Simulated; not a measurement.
Mg5Te5 at 3 levels of theory: results, times and hardware

Mg5Te5 has 10 atoms, and is taken here as neutral and with spin multiplicity 3, which need not be its ground state. A run at the PBE0-D4/def2-SVP level (220 basis functions) took 77 s, on 4 threads of an Arm Neoverse V2. Every run below took under five minutes.

Neighbour distances: Mg–Te 2.57 to 2.83 Å, Mg–Mg 3.09 to 3.33 Å. Single points, run with an electronic-structure code. Settings: def2-SVP (220 functions); unrestricted; no search from other starts; core potential. Hardware for each run: 4 threads of an Arm Neoverse V2.

Method     Energy (hartree)  Wall time  Notes
PBE-D4     −2339.99128       28 s       started from an earlier run
r²SCAN-D4  −2341.03204       70 s       started from an earlier run
PBE0-D4    −2340.17582       77 s

No ratio to PBE-D4 is drawn for r²SCAN-D4 or PBE0-D4, because of different settings or a start from an earlier run.

The PBE0-D4 run was launched with:
    dft run in.yaml --threads 4 --pin off --events-out ev --progress --plain --max-ram 6963MiB

Times are wall-clock times, each measured once on a shared host, where other jobs can slow it. The times of the program are those of a development build of December 2026. The results hold for the settings shown, and need not be converged.
